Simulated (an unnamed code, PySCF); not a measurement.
# What r²SCAN cost for C2H12N2Si2

C2H12N2Si2 (SMILES CN([SiH3])C[SiH2]N) has 18 atoms, and is taken here as neutral and with spin multiplicity 1.

Neighbour distances include: Si–N 1.71 to 1.72 Å, Si–C 1.91 Å, C–N 1.44 to 1.45 Å, Si–H 1.46 to 1.48 Å. Single points, run with the unnamed code. Each one ran with 4 threads of an Arm Neoverse V2.
- r²SCAN-D4 (def2-SVP, 152 functions; no search from other starts): 2.1 s; energy −771.44529 hartree
- HF (STO-3G, 50 functions): 0.22 s; energy −760.51244 hartree

No cost ratio is given, since the runs differ in settings.

Another geometry was used too. Neighbour distances include: Si–N 1.72 to 1.73 Å, Si–C 1.90 Å, C–N 1.44 to 1.45 Å, Si–H 1.46 to 1.47 Å. NMR calculation with field gradients, computed with PySCF 2.14.0 (with in-house routines). Settings: pcSseg-1 (176 functions); density fitting; PBE0. Result: mean C shielding 140.7 ppm, mean H shielding 28.65 ppm, HOMO–LUMO gap 6.59 eV.

The r²SCAN-D4/def2-SVP run was launched with `dft run input.yaml --threads 4 --pin off --max-ram 7830MiB --events-out events.jsonl --progress --plain --runs-dir runs`.

Times are wall-clock times, each measured once on a shared host, where other jobs can slow it. The times of the unnamed code are those of a development build of December 2026. Unless noted, its times include a search for a lower state from other starts. Results belong to these settings; their convergence is not shown here.
